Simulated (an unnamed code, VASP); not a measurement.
Al20: results and run times by method

The system is a slab of composition Al20. A run at the r²SCAN+rVV10 level (20 atoms, 9×9×1 k mesh) finished in 7.0 s in the unnamed code, on one NVIDIA H100 GPU and 2 threads of an AMD EPYC 7R13 (Zen 3).

Cell: 20 atoms, edges of 5.713, 5.713 and 29.466 Å, angles of 90°, 90° and 120°. Single point with forces, computed with the unnamed code. Settings: plane waves to 500 eV with PAW (an earlier set); a 9×9×1 k mesh; no spin polarisation. r²SCAN+rVV10 took 7.0 s on one NVIDIA H100 GPU and 2 threads of an AMD EPYC 7R13 (Zen 3). Result: no gap, largest force 0.143 eV/Å.

Another structure of this composition, at the start: 20 atoms, edges of 3.832, 10.140 and 32.122 Å, angles of 90°, 90° and 100.9°. Relaxation of the atoms, computed with VASP 6.6.1. Settings: plane waves to 520 eV with PAW (Al); a 9×4×1 k mesh; no spin polarisation; PBE-D3(BJ) with 4 MPI ranks on an Intel Xeon Platinum 8375C (Ice Lake). Result: no gap.

Another structure of this composition, at the start: 20 atoms, edges of 2.822, 9.682 and 25.831 Å, angles of 90°, 90° and 98.4°. Relaxation of the atoms, run with the unnamed code. Further output: fields on a grid. Settings: plane waves to 500 eV with PAW; a 12×4×1 k mesh; no spin polarisation. r²SCAN took 5.4 min on 2 threads of an Intel Xeon Platinum 8488C (Sapphire Rapids). Result: no gap.

The r²SCAN run was launched with:
    dft run input.yaml --threads 2 --pin off --max-ram 5120MiB --backend cpu --events-out ev --progress --plain --runs-dir out

Each time is the wall time of a single run on a host shared with other jobs, which makes it rough. Other jobs may have used the GPU too. The unnamed code was a development build of December 2026, and later builds may differ in speed. Results belong to these settings; their convergence is not shown here.
